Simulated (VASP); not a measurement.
What RPBE and r²SCAN cost for Ag4Cd

The system is a slab of composition Ag4Cd. A run at the r²SCAN level (5 atoms, 11×11×1 k mesh) took 6.2 min in VASP, with 1 MPI rank on an Intel Xeon. Every run below took under ten minutes.

Cell: 5 atoms, edges of 2.903, 2.903 and 24.210 Å, angles of 90°. Single points with forces and stress, run with VASP 6.6.1. Settings: an 11×11×1 k mesh; no spin polarisation.

Method  Basis                 Gap (eV)  Largest force (eV/Å)  Wall time  Hardware                                                 Notes
RPBE    PAW (Ag, Cd), 400 eV  none      0.449                 1.8 min    1 MPI rank, Intel Xeon Platinum 8488C (Sapphire Rapids)  also fields on a grid
r²SCAN  PAW (Ag, Cd), 440 eV  none      0.289                 6.2 min    1 MPI rank, Intel Xeon

No cost ratio is given, since the runs differ in hardware and settings. The time of r²SCAN includes a first step with PBE, which took 95 s.

Each step of the r²SCAN run was launched with:
    mpirun -np 1 vasp_std > vasp.out

Each time is the wall time of a single run on a host shared with other jobs, which makes it rough. The results hold for the settings shown, and need not be converged.
